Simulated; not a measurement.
# PdAsS at 3 levels of theory: results, times and hardware

The system is a crystal of composition PdAsS. A relaxation of cell and atoms at the r²SCAN level (12 atoms, 6×6×6 k mesh) took 3.2 min, on 4 threads of an Intel Xeon Platinum 8259CL (Cascade Lake).

Starting cell: 12 atoms, space group P2_13, edges of 5.951 Å, angles of 90°, 17.56 Å³ per atom. Relaxations of cell and atoms, run with an electronic-structure code. Settings: a 6×6×6 k mesh; no spin polarisation. Hardware for each run: 4 threads of an Intel Xeon Platinum 8259CL (Cascade Lake).

| Method | Basis | Relaxed volume (Å³/atom) | Gap (eV) | Wall time |
| --- | --- | --- | --- | --- |
| PBE | PAW (an earlier set), 420 eV | 18.22 | none | 83 s |
| PBEsol | PAW (an earlier set), 420 eV | 17.33 | none | 75 s |
| r²SCAN | PAW (an earlier set), 500 eV | 17.94 | none | 3.2 min |

No ratio to PBE is drawn for r²SCAN, since the runs differ in settings.

The r²SCAN run was launched with `dft run input.yaml --threads 4 --pin off --max-ram 10240MiB --backend cpu --events-out ev --progress --plain --runs-dir out`.

Times are wall-clock times, each measured once on a shared host, where other jobs can slow it. The program was a development build of December 2026, and later builds may differ in speed. Results belong to these settings; their convergence is not shown here.
